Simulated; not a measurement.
# What HF and r²SCAN cost for CH4FGaSi

CH4FGaSi (SMILES C[SiH-][Ga+][F]) has 8 atoms, and is taken here as neutral and with spin multiplicity 1. A run at the r²SCAN-D4/def2-SVP level (98 basis functions) took 1.9 s, on 2 threads of an Arm Neoverse V1. Every run below took under ten seconds.

Neighbour distances include: Ga–Si 2.77 Å, Ga–F 1.86 Å, Si–C 1.93 Å, Si–H 1.50 Å. Single points, run with an electronic-structure code. Each run used 2 threads of an Arm Neoverse V1.

| Method | Basis | Energy (hartree) | Wall time | Notes |
| --- | --- | --- | --- | --- |
| r²SCAN-D4 | def2-SVP (98 functions) | −2354.14310 | 1.9 s | no search from other starts |
| HF | STO-3G (41 functions) | −2324.13389 | 0.91 s |  |

No cost ratio is given, since the runs differ in settings.

The r²SCAN-D4/def2-SVP run was launched with `dft run input.yaml --threads 2 --pin off --max-ram 4350MiB --events-out events.jsonl --progress --plain --runs-dir runs`.

Times are wall-clock times, each measured once on a shared host, where other jobs can slow it. The times of the program are those of a development build of December 2026. Unless noted, its times include a search for a lower state from other starts. Results belong to these settings; their convergence is not shown here.
